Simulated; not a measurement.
# What HF and r²SCAN cost for Si3HOF

Si3HOF (SMILES F[Si]O[Si]#[SiH]) has 6 atoms, and is taken here as neutral and with spin multiplicity 1. A run at the r²SCAN-D4/def2-SVP level (87 basis functions) needed 1.6 s, on 1 thread of an Intel Xeon 6975P-C (Granite Rapids). Every run below took under ten seconds.

Neighbour distances: Si–Si 2.27 Å, Si–F 1.66 Å, Si–O 1.59 to 1.68 Å, Si–H 1.52 Å. Single points, run with an electronic-structure code. Each run used 1 thread of an Intel Xeon 6975P-C (Granite Rapids).

| Method | Basis | Energy (hartree) | HOMO–LUMO gap (eV) | Wall time | Notes |
| --- | --- | --- | --- | --- | --- |
| r²SCAN-D4 | def2-SVP (87 functions) | −1043.55519 | 0.60 | 1.6 s | no search from other starts |
| HF | STO-3G (38 functions) | −1029.18329 | – | 0.18 s |  |

No cost ratio is given, since the runs differ in settings.

The r²SCAN-D4/def2-SVP run was launched with `dft run input.yaml --threads 1 --pin off --max-ram 2610MiB --events-out events.jsonl --progress --plain --runs-dir runs`.

Each time is the wall time of a single run on a host shared with other jobs, which makes it rough. The times of the program are those of a development build of December 2026. Unless noted, its times include a search for a lower state from other starts. The results hold for the settings shown, and need not be converged.
